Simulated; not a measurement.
# Timings for CH5SeSi: HF and r²SCAN

CH5SeSi (SMILES C[Si][SeH2+]) has 8 atoms, and is taken here with a charge of +1 and with spin multiplicity 1. A run at the r²SCAN-D4/def2-SVP level (89 basis functions) finished in 1.6 s, on 2 threads of an Arm Neoverse V1. Every run below took under ten seconds.

Neighbour distances: Si–Se 2.64 Å, Si–C 1.90 Å, Se–H 1.45 Å, C–H 1.09 Å. Single points, run with an electronic-structure code. Hardware for each run: 2 threads of an Arm Neoverse V1.

| Method | Basis | Energy (hartree) | Wall time | Notes |
| --- | --- | --- | --- | --- |
| r²SCAN-D4 | def2-SVP (89 functions) | −2731.37002 | 1.6 s | no search from other starts |
| HF | STO-3G (37 functions) | −2699.27426 | 0.16 s |  |

No ratio is drawn from the two times, since the runs differ in settings.

The r²SCAN-D4/def2-SVP run was launched with `dft run input.yaml --threads 2 --pin off --max-ram 4350MiB --events-out events.jsonl --progress --plain --runs-dir runs`.

Times are wall-clock times, each measured once on a host shared with other jobs, which makes it rough. The times of the program are those of a development build of December 2026. Unless noted, its times include a search for a lower state from other starts. The results hold for the settings shown, and need not be converged.
